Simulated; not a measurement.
# What r²SCAN and CCSD(T) cost for SnSiH2OCl

SnSiH2OCl (SMILES [SiH2][O][Sn][Cl]) has 6 atoms, and is taken here as neutral and with spin multiplicity 2. A run at the CCSD(T)/def2-SVP level (86 basis functions) took 18 s, on 2 threads of an Intel Xeon Platinum 8259CL (Cascade Lake). Every run below took under a minute.

Neighbour distances: Sn–Cl 2.40 Å, Sn–O 2.00 Å, Si–O 1.66 Å, Si–H 1.50 Å. Single points, computed with an electronic-structure code. Settings: unrestricted; core potential. Hardware for each run: 2 threads of an Intel Xeon Platinum 8259CL (Cascade Lake).

| Method | Basis | Energy (hartree) | Correlation energy (hartree) | Dipole (D) | Wall time | Notes |
| --- | --- | --- | --- | --- | --- | --- |
| PBE0 | def2-TZVPD (203 functions) | −1040.20628 | – | 3.11 | 13 s | also forces |
| MP2 | def2-TZVPP (193 functions) | −1038.79168 | −0.82927 | – | 13 s | 15 frozen orbitals |
| CCSD(T) | def2-SVP (86 functions) | −1038.12628 | −0.53597 | – | 18 s | 15 frozen orbitals |

No ratio to PBE0/def2-TZVPD is drawn for MP2/def2-TZVPP or CCSD(T)/def2-SVP, since the runs differ in settings.

Another geometry was used too. Neighbour distances: Sn–Cl 2.37 Å, Sn–O 2.18 Å, Si–O 1.56 Å, Si–H 1.45 Å. Single point, computed with an electronic-structure code. Settings: def2-SVP (86 functions); unrestricted; no search from other starts; core potential. r²SCAN-D4 took 3.9 s on 2 threads of an Intel Xeon Platinum 8259CL (Cascade Lake). Result: energy −1040.16431 hartree.

The CCSD(T)/def2-SVP run was launched with `dft run input.yaml --threads 2 --pin off --max-ram 4350MiB --events-out events.jsonl --progress --plain --runs-dir runs`.

Times are wall-clock times, each measured once on a shared host, where other jobs can slow it. The program was a development build of December 2026, and later builds may differ in speed. Unless noted, its times include a search for a lower state from other starts. Results belong to these settings; their convergence is not shown here.
